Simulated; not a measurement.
# Timings for C2H6ClNOSi: PBE, CCSD(T) and more

C2H6ClNOSi (SMILES N=C(O)C[SiH2]Cl) has 12 atoms, and is taken here as neutral and with spin multiplicity 1. A run at the CCSD(T)/def2-TZVPP level (292 basis functions) needed 4.6 s, on one NVIDIA H100 GPU and 2 threads of an AMD EPYC 7R13 (Zen 3). Every run below took under ten seconds.

Neighbour distances include: Si–Cl 2.06 Å, Si–C 1.88 Å, C–O 1.35 Å, C–N 1.26 Å. Single points, computed with an electronic-structure code. Each one ran with one NVIDIA H100 GPU and 2 threads of an AMD EPYC 7R13 (Zen 3).

| Method | Basis | Energy (hartree) | Correlation energy (hartree) | HOMO–LUMO gap (eV) | Dipole (D) | Wall time | Notes |
| --- | --- | --- | --- | --- | --- | --- | --- |
| PBE-D4 | def2-TZVPP (292 functions) | −959.08380 | – | 5.54 | 0.52 | 2.0 s | also forces |
| r²SCAN-D4 | def2-TZVPP (292 functions) | −959.49439 | – | 6.13 | 0.52 | 1.9 s | also forces |
| B3LYP-D4 | def2-TZVPP (292 functions) | −959.71584 | – | 7.50 | 0.48 | 2.2 s | also forces |
| PBE0-D4 | def2-TZVPP (292 functions) | −959.15856 | – | 7.96 | – | 1.6 s |  |
| ωB97X-V | def2-TZVPP (292 functions) | −959.48279 | – | 12.52 | – | 2.7 s |  |
| B2PLYP | def2-TZVPP (292 functions) | −959.24784 | – | – | – | 2.6 s | 14 frozen orbitals |
| MP2 | def2-QZVPP (548 functions) | −958.33992 | −1.16210 | – | – | 4.8 s | 14 frozen orbitals |
| CCSD(T) | def2-TZVPP (292 functions) | −958.32053 | −1.17397 | – | – | 4.6 s | 14 frozen orbitals |

No ratio to PBE-D4/def2-TZVPP is drawn for the higher levels, because of different settings or a GPU on a shared host.

The CCSD(T)/def2-TZVPP run was launched with `dft run in.yaml --threads 2 --pin off --events-out ev --progress --plain --max-ram 22528MiB --backend cuda --devices 0, --max-vram 18GiB`.

Times are wall-clock times, each measured once on a shared host, where other jobs can slow it. Other jobs may have used the GPU too. The program was a development build of December 2026, and later builds may differ in speed. Unless noted, its times include a search for a lower state from other starts. The results hold for the settings shown, and need not be converged.
